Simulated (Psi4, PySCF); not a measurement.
C2H5Mg at 5 levels of theory: results, times and hardware

C2H5Mg has 8 atoms, and is taken here with a charge of +1 and with spin multiplicity 1.

Neighbour distances: Mg–C 2.14 Å, C–C 1.52 Å, C–H 1.09 to 1.10 Å. Single points, run with Psi4 1.11. Settings: def2-SVPD (101 functions).

Method  Energy (hartree)  HOMO–LUMO gap (eV)  Wall time  Hardware                                       Notes
PBE     −278.65129        2.36                19 s       1 thread, Intel Xeon 6975P-C (Granite Rapids)
SVWN5   −277.18273        2.35                16 s       1 thread, Intel Xeon 6975P-C (Granite Rapids)  also forces
TPSS    −278.92755        2.49                47 s       1 thread, Intel Xeon 6975P-C (Granite Rapids)  also forces
M06-2X  −278.82296        5.47                66 s       1 thread, Intel Xeon at 2.6 GHz (Ice Lake)     also forces

On like hardware and at like settings, TPSS took about 3.0 times as long as SVWN5. No ratio to SVWN5 is drawn for M06-2X, since the runs differ in hardware.

The geometry is the same as above. Single point, computed with PySCF 2.14.0. Settings: def2-SVP (71 functions), B2PLYP (3 frozen orbitals). Result: energy −278.67185 hartree.

The B2PLYP/def2-SVP run was launched with:
    OMP_NUM_THREADS=1 python input.py

Each time is the wall time of a single run on a shared host, where other jobs can slow it. Results belong to these settings; their convergence is not shown here.
